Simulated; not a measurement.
# C6H12S: results and run times by method

C6H12S (SMILES CC1(CS)CCC1) has 19 atoms, and is taken here as neutral and with spin multiplicity 1. A run at the CCSD(T)/def2-SVP level (162 basis functions) took 42 s, on 4 threads of an AMD EPYC 7R13 (Zen 3). Every run below took under a minute.

Neighbour distances: C–S 1.82 Å, C–C 1.52 to 1.55 Å, S–H 1.35 Å, C–H 1.10 Å. Single points, run with an electronic-structure code. Hardware for each run: 4 threads of an AMD EPYC 7R13 (Zen 3).

| Method | Basis | Energy (hartree) | Correlation energy (hartree) | Wall time | Notes |
| --- | --- | --- | --- | --- | --- |
| MP2 | def2-TZVPP (396 functions) | −633.00765 | −1.21908 | 14 s | 11 frozen orbitals |
| CCSD(T) | def2-SVP (162 functions) | −632.50965 | −1.10961 | 42 s | 11 frozen orbitals |

No cost ratio is given, since the runs differ in settings.

Another geometry was used too. Neighbour distances: C–S 1.83 Å, C–C 1.52 to 1.54 Å, S–H 1.33 Å, C–H 1.09 Å. Single point, run with an electronic-structure code. Settings: def2-SVP (162 functions); no search from other starts. r²SCAN-D4 took 1.7 s on 4 threads of an AMD EPYC 7R13 (Zen 3). Result: energy −633.55866 hartree.

The CCSD(T)/def2-SVP run was launched with `dft run input.yaml --threads 4 --pin off --max-ram 8700MiB --events-out events.jsonl --progress --plain --runs-dir runs`.

Each time is the wall time of a single run on a shared host, where other jobs can slow it. The times of the program are those of a development build of December 2026. Unless noted, its times include a search for a lower state from other starts. Results belong to these settings; their convergence is not shown here.
